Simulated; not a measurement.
# CH2NSi: results and run times by method

CH2NSi (SMILES [NH]C=[Si]) has 5 atoms, and is taken here as neutral and with spin multiplicity 2. A geometry optimisation at the B3LYP-D4/def2-SVP level (56 basis functions) took 27 s, on 1 thread of an Arm Neoverse V1.

Neighbour distances: Si–C 1.86 Å, C–N 1.29 Å, N–H 1.02 Å, C–H 1.11 Å. Single points, run with an electronic-structure code. Settings: unrestricted. Each one ran with 1 thread of an Intel Xeon at 2.5 GHz (Skylake/Cascade Lake).

| Method | Basis | Energy (hartree) | Wall time | Notes |
| --- | --- | --- | --- | --- |
| r²SCAN-D4 | def2-SVP (56 functions) | −383.18500 | 3.9 s | no search from other starts |
| HF | STO-3G (21 functions) | −377.78412 | 1.4 s |  |

No cost ratio is given, since the runs differ in settings. ⟨S²⟩ of the unrestricted determinant reaches 1.04, against 0.75 for a pure spin state.

Neighbour distances at the start: Si–C 1.72 Å, C–N 1.33 Å, N–H 1.01 Å, C–H 1.09 Å. Geometry optimisation, computed with an electronic-structure code. Settings: def2-SVP (56 functions); unrestricted. B3LYP-D4 took 27 s on 1 thread of an Arm Neoverse V1. Result: energy −383.29727 hartree, dipole 1.39 D.

The B3LYP-D4/def2-SVP run was launched with `dft run input.yaml --threads 1 --pin off --max-ram 2048MiB --backend cpu --events-out ev --progress --plain --runs-dir out`.

Each time is the wall time of a single run on a shared host, where other jobs can slow it. The program was a development build of December 2026, and later builds may differ in speed. Unless noted, its times include a search for a lower state from other starts. The results hold for the settings shown, and need not be converged.
